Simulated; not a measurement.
# What PBE and PBE0 cost for CdCl3

CdCl3 has 4 atoms, and is taken here as neutral and with spin multiplicity 2. A run at the PBE0-D4/def2-TZVPD level (178 basis functions) finished in 17 s, on 4 threads of an Arm Neoverse V1, building on an earlier run. Every run below took under a minute.

Neighbour distances: Cd–Cl 2.42 Å. Single points, run with an electronic-structure code. Settings: def2-TZVPD (178 functions); unrestricted; no search from other starts; core potential; started from an earlier run. Each one ran with 4 threads of an Arm Neoverse V1.

| Method | Energy (hartree) | Wall time |
| --- | --- | --- |
| PBE-D4 | −1547.90355 | 9.5 s |
| r²SCAN-D4 | −1548.42401 | 25 s |
| PBE0-D4 | −1547.98578 | 17 s |

No ratio to PBE-D4 is drawn for r²SCAN-D4 or PBE0-D4, because of a start from an earlier run.

The PBE0-D4 run was launched with `dft run in.yaml --threads 4 --pin off --events-out ev --progress --plain --max-ram 3916MiB`.

Times are wall-clock times, each measured once on a host shared with other jobs, which makes it rough. The times of the program are those of a development build of December 2026. Results belong to these settings; their convergence is not shown here.
